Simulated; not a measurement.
# Timings for C4H10SSi2: r²SCAN, CCSD(T) and more

C4H10SSi2 (SMILES CC#C[SiH2]S[SiH2]C) has 17 atoms, and is taken here as neutral and with spin multiplicity 1. A run at the CCSD(T)/def2-SVP level (160 basis functions) finished in 59 s, on 4 threads of an Arm Neoverse N1. Every run below took under a minute.

Neighbour distances include: Si–S 2.16 to 2.17 Å, Si–C 1.83 to 1.88 Å, C–C 1.22 to 1.46 Å, Si–H 1.49 Å. Single points, computed with an electronic-structure code. Each one ran with 4 threads of an Arm Neoverse N1.
- MP2 (def2-TZVPP, 390 functions; 19 frozen orbitals): 21 s; energy −1133.88538 hartree, correlation energy −1.07360 hartree
- CCSD(T) (def2-SVP, 160 functions; 19 frozen orbitals): 59 s; energy −1133.27098 hartree, correlation energy −0.97741 hartree

No ratio is drawn from the two times, since the runs differ in settings.

Another geometry was used too. Neighbour distances include: Si–S 2.15 to 2.16 Å, Si–C 1.84 to 1.89 Å, C–C 1.21 to 1.44 Å, Si–H 1.45 to 1.46 Å. Single point, computed with an electronic-structure code. Settings: def2-SVP (160 functions); no search from other starts. r²SCAN-D4 took 3.9 s on 4 threads of an Arm Neoverse N1. Result: energy −1135.03221 hartree.

The CCSD(T)/def2-SVP run was launched with `dft run input.yaml --threads 4 --pin off --max-ram 7830MiB --events-out events.jsonl --progress --plain --runs-dir runs`.

Each time is the wall time of a single run on a shared host, where other jobs can slow it. The program was a development build of December 2026, and later builds may differ in speed. Unless noted, its times include a search for a lower state from other starts. The results hold for the settings shown, and need not be converged.
